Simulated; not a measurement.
# How long does HSE06 take for CdZn3Se4?

The system is a crystal of composition CdZn3Se4. A run at the HSE06 level (8 atoms, 4×4×4 k mesh) took 2.4 min, on 4 threads of an Arm Neoverse V2. Every run below took under five minutes.

Cell: 8 atoms, space group P-43m, edges of 5.783 Å, angles of 90°, 24.17 Å³ per atom. Single points with forces, stress and bands on a path, computed with an electronic-structure code. Settings: a 4×4×4 k mesh; no spin polarisation.
- PBE (plane waves to 420 eV with PAW): 8.0 s on 2 threads of an Arm Neoverse V2; gap 1.03 eV, pressure 2.0 GPa, largest force 0.015 eV/Å
- r²SCAN (plane waves to 500 eV with PAW): 8.0 s on 4 threads of an Arm Neoverse V2; gap 1.57 eV, pressure 0.0 GPa, largest force 0.000 eV/Å
- HSE06 (plane waves to 420 eV with PAW; also fields on a grid): 2.4 min on 4 threads of an Arm Neoverse V2; gap 2.10 eV, pressure 0.9 GPa, largest force 0.069 eV/Å
- PBE0 (plane waves to 420 eV with PAW): 3.0 min on 4 threads of an Arm Neoverse V2; gap 2.70 eV, pressure 0.7 GPa, largest force 0.069 eV/Å

No ratio to PBE is drawn for r²SCAN, HSE06 or PBE0, since the runs differ in hardware or settings. From PBE to HSE06 the gap goes from 1.03 to 2.10 eV.

Starting cell: 8 atoms, space group P-43m, edges of 5.849 Å, angles of 90°, 25.01 Å³ per atom. Relaxation of cell and atoms, computed with an electronic-structure code. Further output: fields on a grid. Settings: plane waves to 500 eV with PAW; a 4×4×4 k mesh; no spin polarisation. r²SCAN took 32 s on 4 threads of an Arm Neoverse V2. Result: relaxed volume 24.17 Å³/atom, gap 1.57 eV.

The HSE06 run was launched with `dft run input.yaml --threads 4 --pin off --max-ram 5529MiB --backend cpu --events-out ev --progress --plain --runs-dir out`.

Times are wall-clock times, each measured once on a host shared with other jobs, which makes it rough. The program was a development build of December 2026, and later builds may differ in speed. Gaps are read on the k mesh, which can miss the band edges. The results hold for the settings shown, and need not be converged.
